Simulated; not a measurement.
Timings for CH5AlBN: LDA, CCSD(T) and more

CH5AlBN (SMILES [BH2][Al]1[CH2][NH]1) has 9 atoms, and is taken here as neutral and with spin multiplicity 1. A run at the CCSD(T)/def2-TZVPP level (205 basis functions) took 63 s, on 2 threads of an Arm Neoverse V1. Every run below took under five minutes.

Neighbour distances include: Al–N 1.73 Å, Al–C 1.94 Å, Al–B 2.10 Å, C–N 1.49 Å. Single points, computed with an electronic-structure code. Each run used 2 threads of an Arm Neoverse V1.

Method      Basis                       Energy (hartree)  Correlation energy (hartree)  HOMO–LUMO gap (eV)  Dipole (D)  Wall time  Notes
LDA         def2-TZVPP (205 functions)  −360.93534        –                             1.30                –           1.7 s
revPBE-D4   def2-TZVPP (205 functions)  −363.04060        –                             1.44                –           2.8 s
B97M-V      def2-TZVPP (205 functions)  −363.05321        –                             1.72                –           11 s
r²SCAN-D4   def2-TZVPP (205 functions)  −363.00901        –                             1.83                0.92        6.0 s      also forces
HSE06-D4    def2-TZVPP (205 functions)  −362.83464        –                             2.66                –           3.4 s
PBE0-D4     def2-TZVPP (205 functions)  −362.84813        –                             3.43                –           3.1 s
r²SCAN0-D4  def2-TZVPP (205 functions)  −362.99039        –                             3.73                –           5.5 s
PBE-QIDH    def2-TZVPP (205 functions)  −362.73359        –                             –                   –           6.0 s      8 frozen orbitals
MP2         def2-QZVPP (391 functions)  −362.39396        −0.58716                      –                   –           20 s       8 frozen orbitals
RPA@PBE     def2-TZVPP (205 functions)  −362.69798        −0.95267                      –                   –           7.0 s      8 frozen orbitals
CCSD(T)     def2-TZVPP (205 functions)  −362.40596        −0.61212                      –                   –           63 s       8 frozen orbitals

With matching settings and hardware, PBE-QIDH/def2-TZVPP took about 3.5 times as long as LDA/def2-TZVPP, RPA@PBE/def2-TZVPP about 4.1 times and CCSD(T)/def2-TZVPP about 37 times. No ratio to LDA/def2-TZVPP is drawn for r²SCAN-D4/def2-TZVPP or MP2/def2-QZVPP, since the runs differ in settings.

The CCSD(T)/def2-TZVPP run was launched with:
    dft run in.yaml --threads 2 --pin off --events-out ev --progress --plain --max-ram 4352MiB

Times are wall-clock times, each measured once on a host shared with other jobs, which makes it rough. The program was a development build of December 2026, and later builds may differ in speed. Unless noted, its times include a search for a lower state from other starts. Results belong to these settings; their convergence is not shown here.
